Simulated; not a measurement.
# C4H7FOSi2 at 3 levels of theory: results, times and hardware

C4H7FOSi2 (SMILES F[SiH2][SiH2]c1ccco1) has 15 atoms, and is taken here as neutral and with spin multiplicity 1. A run at the CCSD(T)/def2-SVP level (155 basis functions) finished in 23 s, on 4 threads of an Intel Xeon Platinum 8488C (Sapphire Rapids). Every run below took under a minute.

Neighbour distances include: Si–Si 2.36 Å, Si–F 1.64 Å, Si–C 1.87 Å, C–O 1.35 to 1.38 Å. Single points, computed with an electronic-structure code. Each run used 4 threads of an Intel Xeon Platinum 8488C (Sapphire Rapids).

| Method | Basis | Energy (hartree) | Correlation energy (hartree) | Wall time | Notes |
| --- | --- | --- | --- | --- | --- |
| MP2 | def2-TZVPP (368 functions) | −909.25322 | −1.35353 | 9.3 s | 16 frozen orbitals |
| CCSD(T) | def2-SVP (155 functions) | −908.47825 | −1.17817 | 23 s | 16 frozen orbitals |

No ratio is drawn from the two times, since the runs differ in settings.

Another geometry was used too. Neighbour distances include: Si–Si 2.30 Å, Si–F 1.62 Å, Si–C 1.87 Å, C–O 1.34 to 1.36 Å. Single point, computed with an electronic-structure code. Settings: def2-SVP (155 functions); no search from other starts. r²SCAN-D4 took 1.3 s on 4 threads of an Intel Xeon Platinum 8488C (Sapphire Rapids). Result: energy −910.05457 hartree.

The CCSD(T)/def2-SVP run was launched with `dft run input.yaml --threads 4 --pin off --max-ram 7830MiB --events-out events.jsonl --progress --plain --runs-dir runs`.

Times are wall-clock times, each measured once on a shared host, where other jobs can slow it. The times of the program are those of a development build of December 2026. Unless noted, its times include a search for a lower state from other starts. The results hold for the settings shown, and need not be converged.
